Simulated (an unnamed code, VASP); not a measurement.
# CdAsP: results and run times by method

The system is a crystal of composition CdAsP. A relaxation of cell and atoms at the r²SCAN+rVV10 level (6 atoms, 6×6×6 k mesh) finished in 2.4 min in the unnamed code, on 2 threads of an AMD EPYC 7R13 (Zen 3).

Starting cell: 6 atoms, space group R-3m, edges of 8.717 Å, angles of 26.8°, 19.77 Å³ per atom. Relaxation of cell and atoms, run with the unnamed code. Settings: plane waves to 500 eV with PAW; a 6×6×6 k mesh; no spin polarisation. r²SCAN+rVV10 took 2.4 min on 2 threads of an AMD EPYC 7R13 (Zen 3). Result: relaxed volume 20.58 Å³/atom, no gap.

The cell is the same as at the start above. Single point with forces and stress, run with VASP 6.6.1. Settings: plane waves to 500 eV with PAW (As, Cd, P); a 6×6×6 k mesh; no spin polarisation; PBEsol. Result: no gap, pressure 0.4 GPa, largest force 0.031 eV/Å.

The r²SCAN+rVV10 run was launched with `dft run input.yaml --threads 2 --pin off --max-ram 29491MiB --backend cpu --events-out ev --progress --plain --runs-dir out`.

Each time is the wall time of a single run on a shared host, where other jobs can slow it. The times of the unnamed code are those of a development build of December 2026. Results belong to these settings; their convergence is not shown here.
